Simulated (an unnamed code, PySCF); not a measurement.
C2H5N3Si: results and run times by method

C2H5N3Si (SMILES [SiH3]n1cnnc1) has 11 atoms, and is taken here as neutral and with spin multiplicity 1.

Neighbour distances include: Si–N 1.78 Å, N–N 1.36 Å, C–N 1.30 to 1.37 Å, Si–H 1.49 Å. NMR calculations, computed with PySCF 2.14.0 (with in-house routines). Settings: pcSseg-2 (293 functions); density fitting. Each one ran with 1 thread of an Arm Neoverse V1.

Method   Mean C shielding (ppm)  Mean H shielding (ppm)  HOMO–LUMO gap (eV)  Wall time
BLYP     27.0                    25.11                   4.56                55 s
PBE      31.8                    24.83                   4.54                53 s
B3LYP    27.9                    25.15                   6.52                45 s
LC-ωPBE  29.9                    25.11                   11.84               75 s
PBE0     32.8                    24.94                   7.00                45 s

At the same numerical settings on the same kind of machine, PBE0 took about 0.84 times as long as PBE. A ratio under one can come from fewer iterations or a quieter host.

Another geometry was used too. Neighbour distances include: Si–N 1.79 Å, N–N 1.38 Å, C–N 1.31 to 1.38 Å, Si–H 1.48 to 1.49 Å. Single points, computed with the unnamed code. Hardware for each run: 2 threads of an Arm Neoverse V2.

Method   Basis                       Energy (hartree)  Correlation energy (hartree)  Notes
MP2      def2-TZVPP (267 functions)  −532.05147        −1.03746                      10 frozen orbitals
CCSD(T)  def2-SVP (113 functions)    −531.54751        −0.91706                      10 frozen orbitals

Another geometry was used too. Neighbour distances include: Si–N 1.76 Å, N–N 1.35 Å, C–N 1.29 to 1.37 Å, Si–H 1.46 Å. Single point, run with the unnamed code. Settings: def2-SVP (113 functions); no search from other starts. r²SCAN-D4 result: energy −532.51572 hartree.

The MP2/def2-TZVPP run was launched with:
    dft run input.yaml --threads 2 --pin off --max-ram 4350MiB --events-out events.jsonl --progress --plain --runs-dir runs

Times are wall-clock times, each measured once on a shared host, where other jobs can slow it. The results hold for the settings shown, and need not be converged.
